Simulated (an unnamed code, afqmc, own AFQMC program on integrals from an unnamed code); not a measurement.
# Timings for CH5O3Zr: PBE, CCSD(T) and more

CH5O3Zr has 10 atoms, and is taken here as neutral and with spin multiplicity 2. A run at the CCSD(T)/def2-TZVPP level (250 basis functions) needed 15 s in the unnamed code, on one NVIDIA H100 GPU and 1 thread of an AMD EPYC 7R13 (Zen 3).

Neighbour distances: Zr–O 1.93 Å, C–O 1.38 Å, O–H 0.96 Å, C–H 1.10 to 1.11 Å. Single points, computed with the unnamed code. Settings: unrestricted; core potential. Hardware for each run: one NVIDIA H100 GPU and 1 thread of an AMD EPYC 7R13 (Zen 3).

| Method | Basis | Energy (hartree) | Correlation energy (hartree) | Wall time | Notes |
| --- | --- | --- | --- | --- | --- |
| PBE | def2-TZVP (194 functions) | −313.83342 | – | 2.6 s |  |
| r²SCAN | def2-TZVP (194 functions) | −314.00334 | – | 3.6 s |  |
| B3LYP | def2-TZVP (194 functions) | −314.13744 | – | 3.4 s |  |
| PBE0 | def2-TZVP (194 functions) | −313.80718 | – | 3.8 s |  |
| ωB97M-V | def2-TZVP (194 functions) | −313.93490 | – | 7.5 s |  |
| B2PLYP | def2-TZVP (194 functions) | −313.77152 | – | 4.3 s | 8 frozen orbitals |
| MP2 | def2-QZVPP (459 functions) | −313.28965 | −1.07868 | 7.5 s | 8 frozen orbitals |
| CCSD(T) | def2-TZVPP (250 functions) | −313.25078 | −1.05607 | 15 s | 8 frozen orbitals |

No ratio to PBE/def2-TZVP is drawn for the higher levels, because of different settings or searches for a lower state.

The geometry is the same as above. Single point, run with afqmc (an in-house AFQMC program). Settings: def2-SVP (112 functions); unrestricted; 31 correlated electrons; integrals made beforehand. AFQMC/CISD (phaseless, with the CISD trial state; statistical error 0.59 millihartree) result: energy −312.70148 hartree.

The CCSD(T)/def2-TZVPP run was launched with `dft run in.yaml --threads 1 --pin off --events-out ev --progress --plain --max-ram 16896MiB --backend cuda --devices 0, --max-vram 18GiB`.

Each time is the wall time of a single run on a shared host, where other jobs can slow it. Other jobs may have used the GPU too. The unnamed code was a development build of December 2026, and later builds may differ in speed. Unless noted, its times include a search for a lower state from other starts. The results hold for the settings shown, and need not be converged.
